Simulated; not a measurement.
# C4H7ClN2Si: results and run times by method

C4H7ClN2Si (SMILES N[SiH2]n1ccc(Cl)c1) has 15 atoms, and is taken here as neutral and with spin multiplicity 1. A run at the CCSD(T)/def2-SVP level (155 basis functions) took 43 s, on 4 threads of an Arm Neoverse V1. Every run below took under a minute.

Neighbour distances include: C–Cl 1.74 Å, Si–N 1.72 to 1.79 Å, C–N 1.39 Å, C–C 1.38 to 1.43 Å. Single points, run with an electronic-structure code. Hardware for each run: 4 threads of an Arm Neoverse V1.

| Method | Basis | Energy (hartree) | Correlation energy (hartree) | Wall time | Notes |
| --- | --- | --- | --- | --- | --- |
| MP2 | def2-TZVPP (368 functions) | −1014.40523 | −1.36339 | 13 s | 16 frozen orbitals |
| CCSD(T) | def2-SVP (155 functions) | −1013.66598 | −1.18889 | 43 s | 16 frozen orbitals |

No ratio is drawn from the two times, since the runs differ in settings.

Another geometry was used too. Neighbour distances include: C–Cl 1.72 Å, Si–N 1.71 to 1.77 Å, C–N 1.37 Å, C–C 1.36 to 1.41 Å. Single point, run with an electronic-structure code. Settings: def2-SVP (155 functions); no search from other starts. r²SCAN-D4 took 2.4 s on 4 threads of an Arm Neoverse V1. Result: energy −1015.23410 hartree.

The CCSD(T)/def2-SVP run was launched with `dft run input.yaml --threads 4 --pin off --max-ram 7830MiB --events-out events.jsonl --progress --plain --runs-dir runs`.

Each time is the wall time of a single run on a shared host, where other jobs can slow it. The program was a development build of December 2026, and later builds may differ in speed. Unless noted, its times include a search for a lower state from other starts. Results belong to these settings; their convergence is not shown here.
